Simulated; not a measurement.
# CH3BFInO: results and run times by method

CH3BFInO has 8 atoms, and is taken here as neutral and with spin multiplicity 3, which need not be its ground state. A run at the PBE0/def2-TZVPD level (237 basis functions) took 38 s, on 2 threads of an Arm Neoverse V1.

Neighbour distances include: In–O 2.11 Å, B–F 1.38 Å, B–O 1.32 Å, B–C 1.57 Å. Single point, computed with an electronic-structure code. Settings: def2-TZVPD (237 functions); unrestricted; core potential. PBE0 took 38 s on 2 threads of an Arm Neoverse V1. Result: energy −429.85843 hartree.

Another geometry was used too. Neighbour distances include: In–O 2.22 Å, B–F 1.48 Å, B–O 1.28 Å, B–C 1.58 Å. Single point, computed with an electronic-structure code. Settings: def2-SVP (97 functions); unrestricted; no search from other starts; core potential. r²SCAN-D4 took 3.6 s on 2 threads of an Arm Neoverse V1. Result: energy −429.77545 hartree.

The PBE0/def2-TZVPD run was launched with `dft run input.yaml --threads 2 --pin off --max-ram 4350MiB --events-out events.jsonl --progress --plain --runs-dir runs`.

Each time is the wall time of a single run on a shared host, where other jobs can slow it. The times of the program are those of a development build of December 2026. Unless noted, its times include a search for a lower state from other starts. Results belong to these settings; their convergence is not shown here.
